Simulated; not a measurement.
# AuTe2: results and run times by method

The system is a crystal of composition AuTe2. A run at the PBE0 level (3 atoms, 6×6×4 k mesh) finished in 56 s, on 4 threads of an Arm Neoverse V2.

Starting cell: 3 atoms, space group C2/m, edges of 4.216, 4.216 and 5.069 Å, angles of 90°, 90° and 63°, 26.77 Å³ per atom. Relaxations of cell and atoms, run with an electronic-structure code. Settings: no spin polarisation.
- PBE-D3(BJ) (plane waves to 420 eV with PAW; 12×12×10 mesh): 8.1 min on 1 thread of an Arm Neoverse V2; relaxed volume 25.51 Å³/atom, no gap
- PBEsol (plane waves to 420 eV with PAW; 12×12×8 mesh): 88 s on 1 thread of an AMD EPYC 9R45 (Zen 5); relaxed volume 25.34 Å³/atom, no gap
- r²SCAN (plane waves to 500 eV with PAW; 12×12×10 mesh): 10 min on 1 thread of a virtual AMD Turin (Zen 5); relaxed volume 26.37 Å³/atom, no gap

No ratio to PBE-D3(BJ) is drawn for r²SCAN, since the runs differ in hardware and settings.

Another cell: 3 atoms, space group C2/m, edges of 4.233, 4.233 and 5.181 Å, angles of 90.1°, 90.1° and 59.9°, 26.77 Å³ per atom. Single points with forces, stress and populations, computed with an electronic-structure code. Settings: plane waves to 420 eV with PAW; a 6×6×4 k mesh; no spin polarisation. Hardware for each run: 4 threads of an Arm Neoverse V2.
- PBE (also fields on a grid): 1.9 s; no gap, pressure 0.2 GPa, largest force 0.135 eV/Å
- PBE0 (also DOS): 56 s; no gap, pressure −2.4 GPa, largest force 0.036 eV/Å

No ratio is drawn from the two times, since the runs differ in settings.

The PBE0 run was launched with `dft run input.yaml --threads 4 --pin off --max-ram 8192MiB --backend cpu --events-out ev --progress --plain --runs-dir out`.

Times are wall-clock times, each measured once on a shared host, where other jobs can slow it. The program was a development build of December 2026, and later builds may differ in speed. The results hold for the settings shown, and need not be converged.
